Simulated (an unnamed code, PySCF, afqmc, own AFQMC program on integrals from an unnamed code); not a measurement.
# The cost of calculations on CH3S

CH3S has 5 atoms, and is taken here as neutral and with spin multiplicity 2. A run at the CCSDT(Q)/cc-pV(T+d)Z level (111 basis functions) needed 1.8 min in the unnamed code, on one NVIDIA H100 GPU and 2 threads of an AMD EPYC 7R13 (Zen 3).

Neighbour distances: C–S 1.80 Å, C–H 1.09 to 1.10 Å. Single points, computed with the unnamed code.

| Method | Basis | Energy (hartree) | Correlation energy (hartree) | Wall time | Hardware | Notes |
| --- | --- | --- | --- | --- | --- | --- |
| BLYP | cc-pV(Q+d)Z (209 functions) | −438.07276 | – | 2.8 s | 1 × NVIDIA H100 + 2 threads, AMD EPYC 7R13 (Zen 3) | unrestricted |
| PBE | cc-pV(Q+d)Z (209 functions) | −437.86553 | – | 3.5 s | 1 × NVIDIA H100 + 2 threads, AMD EPYC 7R13 (Zen 3) | unrestricted |
| r²SCAN | cc-pV(Q+d)Z (209 functions) | −438.04269 | – | 4.2 s | 1 × NVIDIA H100 + 2 threads, AMD EPYC 7R13 (Zen 3) | unrestricted |
| HF | cc-pV(Q+d)Z (209 functions) | −437.15973 | – | 15 s | 1 thread, AMD EPYC 7R13 (Zen 3) | unrestricted |
| B3LYP | cc-pV(Q+d)Z (209 functions) | −438.11977 | – | 2.9 s | 1 × NVIDIA H100 + 2 threads, AMD EPYC 7R13 (Zen 3) | unrestricted |
| PBE0 | cc-pV(Q+d)Z (209 functions) | −437.90678 | – | 2.9 s | 1 × NVIDIA H100 + 2 threads, AMD EPYC 7R13 (Zen 3) | unrestricted |
| ωB97M-V | cc-pV(Q+d)Z (209 functions) | −438.04548 | – | 4.4 s | 1 × NVIDIA H100 + 2 threads, AMD EPYC 7R13 (Zen 3) | unrestricted |
| B2PLYP | cc-pV(Q+d)Z (209 functions) | −437.93765 | – | 3.0 s | 1 × NVIDIA H100 + 2 threads, AMD EPYC 7R13 (Zen 3) | 6 frozen orbitals; unrestricted |
| RPA@PBE | cc-pV(Q+d)Z (209 functions) | −437.76933 | −0.63221 | 10 s | 1 × NVIDIA H100 + 2 threads, AMD EPYC 7R13 (Zen 3) | 6 frozen orbitals; unrestricted |
| CCSD(T) | cc-pV(Q+d)Z (209 functions) | −437.55671 | −0.39697 | 14 s | 1 × NVIDIA H100 + 2 threads, AMD EPYC 7R13 (Zen 3) | 6 frozen orbitals; unrestricted |
| CCSDT(Q) | cc-pV(T+d)Z (111 functions) | −437.52948 | −0.37596 | 1.8 min | 1 × NVIDIA H100 + 2 threads, AMD EPYC 7R13 (Zen 3) | 6 frozen orbitals; unrestricted |
| CCSDTQ | 6-31G (28 functions) | −437.21616 | −0.15407 | 34 s | 1 × NVIDIA H100 + 2 threads, AMD EPYC 7R13 (Zen 3) | 6 frozen orbitals; unrestricted |
| full CI | STO-3G (17 functions) | −432.38841 | – | 0.88 s | 1 thread, AMD EPYC 7R13 (Zen 3) | 6 frozen orbitals; restricted open-shell |

No ratio to PBE/cc-pV(Q+d)Z is drawn for the higher levels, because of different hardware or settings or searches for a lower state.

Neighbour distances at the start: C–S 1.78 Å, C–H 1.09 to 1.10 Å. Geometry optimisations, computed with the unnamed code. Settings: def2-TZVPP (115 functions); unrestricted. Hardware for each run: 2 threads of an Intel Xeon Platinum 8259CL (Cascade Lake).

| Method | Energy (hartree) | Correlation energy (hartree) | Dipole (D) | Wall time | Notes |
| --- | --- | --- | --- | --- | --- |
| PBE-D4 | −437.85609 | – | 1.73 | 25 s |  |
| r²SCAN-D4 | −438.03107 | – | 1.77 | 46 s |  |
| B3LYP-D4 | −438.11091 | – | 1.69 | 28 s |  |
| B2PLYP | −437.91774 | – | – | 54 s | 6 frozen orbitals |
| MP2 | −437.47225 | −0.32496 | – | 24 s | 6 frozen orbitals |

No ratio to PBE-D4 is drawn for the higher levels, because of different settings or possibly different numbers of steps.

Another geometry was used too. Neighbour distances: C–S 1.79 Å, C–H 1.10 Å. Single point, computed with afqmc (an in-house AFQMC program). Settings: def2-SVP (47 functions); unrestricted; 13 correlated electrons; integrals made beforehand. AFQMC/CISD (phaseless, with the CISD trial state; statistical error 0.12 millihartree) result: energy −437.25684 hartree.

Another geometry was used too. Neighbour distances: C–S 1.79 Å, C–H 1.09 Å. Single points, computed with PySCF 2.14.0. Settings: STO-3G (17 functions); unrestricted. Each run used 1 thread of an Intel Xeon Platinum 8259CL (Cascade Lake).

| Method | Energy (hartree) | Correlation energy (hartree) | Dipole (D) | Notes |
| --- | --- | --- | --- | --- |
| PBE | −432.91496 | – | 0.73 |  |
| r²SCAN | −433.12365 | – | 0.75 |  |
| PBE0 | −432.99058 | – | 0.75 |  |
| B2PLYP | −432.93095 | – | – | 6 frozen orbitals |
| MP2 | −432.36325 | −0.06449 | – | 6 frozen orbitals |
| CISD | −432.38294 | −0.08419 | – | 6 frozen orbitals |
| CCSD(T) | −432.38649 | −0.08774 | – | 6 frozen orbitals |
| CCSDT | −432.38661 | −0.08786 | – | 6 frozen orbitals |

CCSDT lies 0.12 millihartree below CCSD(T).

The CCSDT(Q)/cc-pV(T+d)Z run was launched with `dft run in.yaml --threads 2 --pin off --events-out ev --progress --plain --max-ram 34560MiB --backend cuda --devices 0, --max-vram 37GiB`.

Each time is the wall time of a single run on a host shared with other jobs, which makes it rough. Other jobs may have used the GPU too. The unnamed code was a development build of December 2026, and later builds may differ in speed. Unless noted, its times include a search for a lower state from other starts. The results hold for the settings shown, and need not be converged.
